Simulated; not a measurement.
How long does r²SCAN take for Sc2GaAs3?

The system is a crystal of composition Sc2GaAs3. A run at the r²SCAN level (6 atoms, 12×12×4 k mesh) finished in 50 s, on 1 thread of an Intel Xeon Platinum 8375C (Ice Lake).

Cell: 6 atoms, space group P-3m1, edges of 3.839, 3.839 and 9.613 Å, angles of 90°, 90° and 120°, 20.45 Å³ per atom. Single points with forces and stress, run with an electronic-structure code. Settings: a 12×12×4 k mesh; no spin polarisation. Each run used 1 thread of an Intel Xeon Platinum 8375C (Ice Lake).

Method  Basis        Gap (eV)  Pressure (GPa)  Largest force (eV/Å)  Wall time  Notes
PBE     PAW, 420 eV  none      0.0             0.004                 2.1 min    also bands on a path, DOS, Bader charges, populations and fields on a grid
r²SCAN  PAW, 500 eV  none      −1.4            0.162                 50 s

No cost ratio is given, since the runs differ in settings.

The r²SCAN run was launched with:
    dft run input.yaml --threads 1 --pin off --max-ram 2560MiB --backend cpu --events-out ev --progress --plain --runs-dir out

Each time is the wall time of a single run on a shared host, where other jobs can slow it. The times of the program are those of a development build of December 2026. Results belong to these settings; their convergence is not shown here.
